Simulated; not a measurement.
# Ba3As2 at 2 levels of theory: results, times and hardware

The system is a crystal of composition Ba3As2. A run at the r²SCAN level (10 atoms, 4×4×8 k mesh) took 2.0 min, on 1 thread of an Intel Xeon Platinum 8259CL (Cascade Lake). Every run below took under five minutes.

Starting cell: 10 atoms, space group P4/mbm, edges of 9.157, 9.157 and 4.286 Å, angles of 90°, 35.94 Å³ per atom. Relaxation of cell and atoms, run with an electronic-structure code. Settings: plane waves to 420 eV with PAW; a 2×2×4 k mesh; no spin polarisation. PBE took 2.1 min on 1 thread of an Intel Xeon Platinum 8259CL (Cascade Lake). Result: relaxed volume 36.08 Å³/atom, no gap.

Another cell: 10 atoms, space group P4/mbm, edges of 9.096, 9.096 and 4.387 Å, angles of 90°, 36.30 Å³ per atom. Single point with forces and stress, computed with an electronic-structure code. Settings: plane waves to 500 eV with PAW; a 4×4×8 k mesh; no spin polarisation. r²SCAN took 2.0 min on 1 thread of an Intel Xeon Platinum 8259CL (Cascade Lake). Result: no gap, pressure −0.2 GPa, largest force 0.068 eV/Å.

The r²SCAN run was launched with `dft run input.yaml --threads 1 --pin off --max-ram 2560MiB --backend cpu --events-out ev --progress --plain --runs-dir out`.

Times are wall-clock times, each measured once on a host shared with other jobs, which makes it rough. The program was a development build of December 2026, and later builds may differ in speed. Results belong to these settings; their convergence is not shown here.
